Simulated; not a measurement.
# C3H14Si3Zn at 11 levels of theory: results, times and hardware

C3H14Si3Zn (SMILES [CH3][Zn][SiH]([SiH3])C(C)[SiH3]) has 21 atoms, and is taken here as neutral and with spin multiplicity 1. A run at the CCSD(T)/def2-TZVPP level (479 basis functions) finished in 40 s, on one NVIDIA H100 GPU and 5 threads of an AMD EPYC 7R13 (Zen 3). Every run below took under a minute.

Neighbour distances include: Zn–Si 2.38 Å, Zn–C 1.95 Å, Si–Si 2.34 Å, Si–C 1.87 to 1.90 Å. Single points, run with an electronic-structure code.

| Method | Basis | Energy (hartree) | Correlation energy (hartree) | HOMO–LUMO gap (eV) | Wall time | Hardware | Notes |
| --- | --- | --- | --- | --- | --- | --- | --- |
| BLYP-D4 | def2-TZVPP (479 functions) | −2770.71342 | – | 3.97 | 9.0 s | 1 × NVIDIA H100 + 5 threads, AMD EPYC 7R13 (Zen 3) |  |
| revPBE-D4 | def2-TZVPP (479 functions) | −2770.40310 | – | 4.07 | 8.5 s | 1 × NVIDIA H100 + 5 threads, AMD EPYC 7R13 (Zen 3) |  |
| B97M-V | def2-TZVPP (479 functions) | −2770.11893 | – | 4.26 | 12 s | 1 × NVIDIA H100 + 5 threads, AMD EPYC 7R13 (Zen 3) |  |
| r²SCAN-D3(BJ)-ATM | cc-pVDZ (209 functions) | −2770.47837 | – | – | 8.5 s | 5 threads, AMD EPYC 7R13 (Zen 3) |  |
| HSE06-D4 | def2-TZVPP (479 functions) | −2769.90663 | – | 4.98 | 16 s | 1 × NVIDIA H100 + 5 threads, AMD EPYC 7R13 (Zen 3) |  |
| LC-ωPBE | def2-TZVPP (479 functions) | −2770.11694 | – | 10.17 | 11 s | 1 × NVIDIA H100 + 5 threads, AMD EPYC 7R13 (Zen 3) |  |
| PBE0-D4 | def2-TZVPP (479 functions) | −2769.93786 | – | 5.72 | 9.0 s | 1 × NVIDIA H100 + 5 threads, AMD EPYC 7R13 (Zen 3) |  |
| B2PLYP | def2-TZVPP (479 functions) | −2769.91658 | – | – | 15 s | 1 × NVIDIA H100 + 5 threads, AMD EPYC 7R13 (Zen 3) | 27 frozen orbitals |
| MP2 | def2-QZVPP (901 functions) | −2768.02242 | −1.53137 | – | 15 s | 1 × NVIDIA H100 + 5 threads, AMD EPYC 7R13 (Zen 3) | 27 frozen orbitals |
| RPA@PBE | def2-TZVPP (479 functions) | −2768.62088 | −2.31997 | – | 16 s | 1 × NVIDIA H100 + 5 threads, AMD EPYC 7R13 (Zen 3) | 27 frozen orbitals |
| CCSD(T) | def2-TZVPP (479 functions) | −2767.95290 | −1.53518 | – | 40 s | 1 × NVIDIA H100 + 5 threads, AMD EPYC 7R13 (Zen 3) | 27 frozen orbitals |

No ratio to BLYP-D4/def2-TZVPP is drawn for the higher levels, because of different hardware or settings or a GPU on a shared host. A busy host probably lengthened several of these runs.

The CCSD(T)/def2-TZVPP run was launched with `dft run in.yaml --threads 5 --pin off --events-out ev --progress --plain --max-ram 66560MiB --backend cuda --devices 0, --max-vram 37GiB`.

Times are wall-clock times, each measured once on a shared host, where other jobs can slow it. Other jobs may have used the GPU too. The program was a development build of December 2026, and later builds may differ in speed. Unless noted, its times include a search for a lower state from other starts. Results belong to these settings; their convergence is not shown here.
